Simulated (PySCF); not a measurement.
C4H14Si4: results and run times by method

C4H14Si4 (SMILES C#CC(C)[SiH2][SiH2][SiH2][SiH3]) has 22 atoms, and is taken here as neutral and with spin multiplicity 1. An NMR calculation at the PBE0/pcSseg-1 level (234 basis functions) needed 82 s in PySCF, on 1 thread of an Arm Neoverse V1. Every run below took under five minutes.

Neighbour distances include: Si–Si 2.34 to 2.35 Å, Si–C 1.92 Å, C–C 1.21 to 1.53 Å, Si–H 1.49 to 1.50 Å. NMR calculations, computed with PySCF 2.14.0 (with in-house routines). Settings: pcSseg-1 (234 functions); density fitting. Hardware for each run: 1 thread of an Arm Neoverse V1.

Method    Mean C shielding (ppm)  Mean H shielding (ppm)  HOMO–LUMO gap (eV)  Wall time  Notes
PBE0      134.0                   28.29                   7.18                82 s       also field gradients
mPW1PW91  133.3                   28.36                   7.21                85 s

No ratio is drawn from the two times, since the runs differ in settings.

Each time is the wall time of a single run on a shared host, where other jobs can slow it. Results belong to these settings; their convergence is not shown here.
